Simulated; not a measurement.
The cost of calculations on C5H8BrF

C5H8BrF (SMILES FC1(CBr)CCC1) has 15 atoms, and is taken here as neutral and with spin multiplicity 1. A run at the CCSD(T)/def2-SVP level (156 basis functions) finished in 57 s, on 4 threads of an Arm Neoverse V2. Every run below took under a minute.

Neighbour distances: C–Br 1.96 Å, C–F 1.38 Å, C–C 1.51 to 1.55 Å, C–H 1.10 Å. Single points, computed with an electronic-structure code. Hardware for each run: 4 threads of an Arm Neoverse V2.

Method   Basis                       Energy (hartree)  Correlation energy (hartree)  Wall time  Notes
MP2      def2-TZVPP (346 functions)  −2867.31289       −1.37148                      11 s       15 frozen orbitals
CCSD(T)  def2-SVP (156 functions)    −2866.48914       −1.20082                      57 s       15 frozen orbitals

No cost ratio is given, since the runs differ in settings.

Another geometry was used too. Neighbour distances: C–Br 1.95 Å, C–F 1.38 Å, C–C 1.51 to 1.54 Å, C–H 1.09 Å. Single point, run with an electronic-structure code. Settings: def2-SVP (156 functions); no search from other starts. r²SCAN-D4 took 2.2 s on 4 threads of an Arm Neoverse V2. Result: energy −2868.62264 hartree.

The CCSD(T)/def2-SVP run was launched with:
    dft run input.yaml --threads 4 --pin off --max-ram 7830MiB --events-out events.jsonl --progress --plain --runs-dir runs

Times are wall-clock times, each measured once on a host shared with other jobs, which makes it rough. The times of the program are those of a development build of December 2026. Unless noted, its times include a search for a lower state from other starts. Results belong to these settings; their convergence is not shown here.
